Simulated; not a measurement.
Ga2HO at 11 levels of theory: results, times and hardware

Ga2HO has 4 atoms, and is taken here with a charge of +1 and with spin multiplicity 3, which need not be its ground state. A run at the CCSDT(Q)/cc-pVDZ level (73 basis functions) took 3.0 min, on 1 thread of an Arm Neoverse V1. Every run below took under five minutes.

Neighbour distances: Ga–Ga 2.68 Å, Ga–O 1.80 to 1.93 Å, Ga–H 1.60 Å. Single points, computed with an electronic-structure code. Settings: cc-pVDZ (73 functions). Each one ran with 1 thread of an Arm Neoverse V1.

Method    Energy (hartree)  Correlation energy (hartree)  Wall time  Notes
PBE       −3924.48433       –                             5.5 s      unrestricted
revPBE    −3924.84557       –                             5.5 s      unrestricted
r²SCAN    −3925.07948       –                             16 s       unrestricted; also forces
HF        −3921.59110       –                             13 s       unrestricted
B3LYP     −3925.24007       –                             8.0 s      unrestricted
r²SCAN0   −3925.01190       –                             17 s       unrestricted
ωB97M-V   −3924.91241       –                             42 s       unrestricted; also forces
B2PLYP    −3924.25023       –                             10 s       29 frozen orbitals; unrestricted
RPA@PBE   −3921.98538       −0.46048                      8.5 s      29 frozen orbitals; unrestricted
CCSD(T)   −3921.87965       −0.30615                      12 s       29 frozen orbitals; restricted open-shell
CCSDT(Q)  −3921.88279       −0.29168                      3.0 min    29 frozen orbitals; unrestricted

No ratio to PBE is drawn for the higher levels, because of different settings or searches for a lower state. The T1 diagnostic reaches 0.055, so coupled cluster is less dependable here than usual.

The CCSDT(Q) run was launched with:
    dft run in.yaml --threads 1 --pin off --events-out ev --progress --plain --max-ram 2393MiB

Times are wall-clock times, each measured once on a shared host, where other jobs can slow it. The program was a development build of December 2026, and later builds may differ in speed. Unless noted, its times include a search for a lower state from other starts. The results hold for the settings shown, and need not be converged.
